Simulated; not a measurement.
What r²SCAN and PBE0 cost for C5H10N2O

C5H10N2O (SMILES CC(CC=N)C(N)=O) has 18 atoms, and is taken here as neutral and with spin multiplicity 3, which need not be its ground state. A run at the PBE0/def2-SVPD level (243 basis functions) finished in 25 s, on 4 threads of an Arm Neoverse V2.

Neighbour distances include: C–O 1.23 Å, C–N 1.28 to 1.36 Å, C–C 1.50 to 1.55 Å, N–H 1.02 to 1.03 Å. Single point, computed with an electronic-structure code. Settings: def2-SVPD (243 functions); unrestricted. PBE0 took 25 s on 4 threads of an Arm Neoverse V2. Result: energy −380.42827 hartree.

Another geometry was used too. Neighbour distances include: C–O 1.21 Å, C–N 1.26 to 1.35 Å, C–C 1.49 to 1.53 Å, N–H 1.01 to 1.02 Å. Single point, computed with an electronic-structure code. Settings: def2-SVP (162 functions); unrestricted; no search from other starts. r²SCAN-D4 took 5.1 s on 4 threads of an Arm Neoverse V2. Result: energy −380.62621 hartree.

The PBE0/def2-SVPD run was launched with:
    dft run input.yaml --threads 4 --pin off --max-ram 7830MiB --events-out events.jsonl --progress --plain --runs-dir runs

Times are wall-clock times, each measured once on a shared host, where other jobs can slow it. The program was a development build of December 2026, and later builds may differ in speed. Unless noted, its times include a search for a lower state from other starts. Results belong to these settings; their convergence is not shown here.
